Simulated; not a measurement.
# The cost of calculations on Ge2H8

Ge2H8 (SMILES [GeH4].[GeH4]) has 10 atoms, and is taken here as neutral and with spin multiplicity 1. A run at the CCSD(T)/aug-cc-pVDZ level (144 basis functions) took 2.6 min, on 1 thread of an Intel Xeon at 2.5 GHz (Skylake/Cascade Lake).

Neighbour distances: Ge–H 1.53 Å. No bond of normal length joins GeH4 and GeH4, which come within 2.92 Å. Single points, computed with an electronic-structure code. Settings: aug-cc-pVDZ (144 functions). Each run used 1 thread of an Intel Xeon at 2.5 GHz (Skylake/Cascade Lake).

| Method | Energy (hartree) | Correlation energy (hartree) | Wall time | Notes |
| --- | --- | --- | --- | --- |
| PBE | −4158.04521 | – | 11 s |  |
| B3LYP-D3(BJ)-ATM | −4158.82019 | – | 16 s |  |
| revPBE0-D3(BJ) | −4158.43431 | – | 13 s |  |
| ωB97X | −4158.79665 | – | 38 s |  |
| B2PLYP | −4157.86748 | – | 39 s | 18 frozen orbitals |
| RPA@PBE | −4155.83896 | −0.59932 | 36 s | 18 frozen orbitals |
| CCSD(T) | −4155.64360 | −0.35681 | 2.6 min | 18 frozen orbitals |

No ratio to PBE is drawn for the higher levels, because of different settings or possibly different loads on the hosts. A busy host probably lengthened the runs of B2PLYP, RPA@PBE and CCSD(T).

The CCSD(T) run was launched with `dft run run.yaml --threads 1 --pin off --max-ram 2610MiB --events-out events.jsonl --progress --plain --runs-dir runs`.

Times are wall-clock times, each measured once on a host shared with other jobs, which makes it rough. The times of the program are those of a development build of December 2026. Unless noted, its times include a search for a lower state from other starts. The results hold for the settings shown, and need not be converged.
